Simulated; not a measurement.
Ta3VRu4: results and run times by method

The system is a crystal of composition Ta3VRu4. A relaxation of cell and atoms at the r²SCAN level (8 atoms, 8×8×8 k mesh) finished in 7.0 min, on 1 thread of an Intel Xeon Platinum 8259CL (Cascade Lake). Every run below took under ten minutes.

Starting cell: 8 atoms, space group Im-3m, edges of 5.396 Å, angles of 109.5°, 15.12 Å³ per atom. Relaxation of cell and atoms, computed with an electronic-structure code. Further output: populations. Settings: plane waves to 500 eV with PAW; an 8×8×8 k mesh; spin-polarised. r²SCAN took 7.0 min on 1 thread of an Intel Xeon Platinum 8259CL (Cascade Lake). Result: relaxed volume 15.29 Å³/atom, no gap, net moment 2.87 μB.

Starting cell: 8 atoms, space group Im-3m, edges of 5.365 Å, angles of 109.5°, 14.86 Å³ per atom. Relaxation of cell and atoms, computed with an electronic-structure code. Further output: populations. Settings: plane waves to 420 eV with PAW; an 8×8×8 k mesh; spin-polarised. PBEsol took 2.7 min on 1 thread of an Intel Xeon Platinum 8488C (Sapphire Rapids). Result: relaxed volume 14.99 Å³/atom, no gap, net moment 2.25 μB.

The r²SCAN run was launched with:
    dft run input.yaml --threads 1 --pin off --max-ram 2560MiB --backend cpu --events-out ev --progress --plain --runs-dir out

Times are wall-clock times, each measured once on a shared host, where other jobs can slow it. The times of the program are those of a development build of December 2026. With spin, its times can include a search for a lower state. Some runs may not have reached the lowest state. The results hold for the settings shown, and need not be converged.
